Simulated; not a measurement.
# How long does CCSD(T) take for CH4BFSi?

CH4BFSi has 8 atoms, and is taken here as neutral and with spin multiplicity 1. A run at the CCSD(T)/def2-TZVPP level (191 basis functions) finished in 57 s, on 2 threads of an Arm Neoverse V1. Every run below took under a minute.

Neighbour distances include: Si–F 1.58 Å, Si–C 1.70 Å, B–C 1.49 Å, Si–H 1.47 Å. No bond of normal length joins CH2BFSi and H2, which come within 2.80 Å. Single points, computed with an electronic-structure code. Settings: def2-TZVPP (191 functions). Each run used 2 threads of an Arm Neoverse V1.
- PBE-D4: 2.6 s; energy −454.30357 hartree
- r²SCAN-D4: 4.0 s; energy −454.53339 hartree
- B3LYP-D4: 3.5 s; energy −454.68821 hartree
- PBE0-D4: 3.7 s; energy −454.33897 hartree, HOMO–LUMO gap 3.35 eV
- ωB97M-V: 9.5 s; energy −454.56864 hartree
- CCSD(T) (8 frozen orbitals): 57 s; energy −453.89674 hartree, correlation energy −0.68498 hartree

At the same numerical settings on the same kind of machine, r²SCAN-D4 took about 1.6 times as long as PBE-D4, ωB97M-V about 3.7 times and CCSD(T) about 22 times.

The CCSD(T) run was launched with `dft run in.yaml --threads 2 --pin off --events-out ev --progress --plain --max-ram 4352MiB`.

Times are wall-clock times, each measured once on a host shared with other jobs, which makes it rough. The times of the program are those of a development build of December 2026. Unless noted, its times include a search for a lower state from other starts. The results hold for the settings shown, and need not be converged.
